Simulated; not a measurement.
# CH4FGeS at 2 levels of theory: results, times and hardware

CH4FGeS (SMILES C[SH][Ge][F]) has 8 atoms, and is taken here as neutral and with spin multiplicity 2. A run at the r²SCAN-D4/def2-SVP level (98 basis functions) needed 1.8 s, on 2 threads of an Intel Xeon 6975P-C (Granite Rapids).

Neighbour distances include: Ge–S 2.39 Å, Ge–F 1.84 Å, C–S 1.93 Å, S–H 1.34 Å. Single points, computed with an electronic-structure code. Settings: unrestricted. Each one ran with 2 threads of an Intel Xeon 6975P-C (Granite Rapids).

| Method | Basis | Energy (hartree) | Wall time | Notes |
| --- | --- | --- | --- | --- |
| r²SCAN-D4 | def2-SVP (98 functions) | −2614.94802 | 1.8 s | no search from other starts |
| HF | STO-3G (41 functions) | −2582.61150 | 0.32 s |  |

No cost ratio is given, since the runs differ in settings.

The r²SCAN-D4/def2-SVP run was launched with `dft run input.yaml --threads 2 --pin off --max-ram 4350MiB --events-out events.jsonl --progress --plain --runs-dir runs`.

Each time is the wall time of a single run on a shared host, where other jobs can slow it. The times of the program are those of a development build of December 2026. Unless noted, its times include a search for a lower state from other starts. Results belong to these settings; their convergence is not shown here.
